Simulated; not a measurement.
# How long does RPA@PBE take for Rb8?

Rb8 has 8 atoms, and is taken here with a charge of −1 and with spin multiplicity 2. A run at the RPA@PBE/def2-TZVPD level (264 basis functions) took 55 s, on 4 threads of an Arm Neoverse V1, building on an earlier run.

Neighbour distances: Rb–Rb 4.62 to 5.24 Å. Single points, computed with an electronic-structure code. Settings: def2-TZVPD (264 functions); unrestricted; no search from other starts; core potential; started from an earlier run. Each one ran with 4 threads of an Arm Neoverse V1.

| Method | Energy (hartree) | Correlation energy (hartree) | Wall time | Notes |
| --- | --- | --- | --- | --- |
| PBE | −192.82876 | – | 35 s | also forces |
| revPBE | −193.03067 | – | 68 s |  |
| B3LYP | −192.91572 | – | 83 s |  |
| PBE0 | −192.81291 | – | 2.1 min |  |
| MP2 | −191.06696 | −0.61799 | 61 s | no frozen orbitals |
| RPA@PBE | −191.53188 | −1.12850 | 55 s | no frozen orbitals |

No ratio to PBE is drawn for the higher levels, since the runs differ in settings. The highest filled level lies above zero in at least one run, where the extra charge is then held only by the finite basis. ⟨S²⟩ of the unrestricted determinant reaches 3.21, against 0.75 for a pure spin state.

The RPA@PBE run was launched with `dft run in.yaml --threads 4 --pin off --events-out ev --progress --plain --max-ram 4787MiB`.

Each time is the wall time of a single run on a shared host, where other jobs can slow it. The program was a development build of December 2026, and later builds may differ in speed. The results hold for the settings shown, and need not be converged.
